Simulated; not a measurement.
# Si2H4O: results and run times by method

Si2H4O (SMILES [O+]#[Si-].[SiH4]) has 7 atoms, and is taken here as neutral and with spin multiplicity 1. A run at the r²SCAN-D4/def2-SVP level (70 basis functions) needed 1.8 s, on 1 thread of an Arm Neoverse V1. Every run below took under ten seconds.

Neighbour distances: Si–O 1.51 Å, Si–H 1.46 to 1.48 Å. No bond of normal length joins SiO and SiH4, which come within 2.60 Å. Single points, computed with an electronic-structure code. Each run used 1 thread of an Arm Neoverse V1.
- r²SCAN-D4 (def2-SVP, 70 functions; no search from other starts): 1.8 s; energy −656.25014 hartree
- HF (STO-3G, 27 functions): 0.12 s; energy −647.31122 hartree

No ratio is drawn from the two times, since the runs differ in settings.

The r²SCAN-D4/def2-SVP run was launched with `dft run input.yaml --threads 1 --pin off --max-ram 2610MiB --events-out events.jsonl --progress --plain --runs-dir runs`.

Times are wall-clock times, each measured once on a shared host, where other jobs can slow it. The times of the program are those of a development build of December 2026. Unless noted, its times include a search for a lower state from other starts. The results hold for the settings shown, and need not be converged.
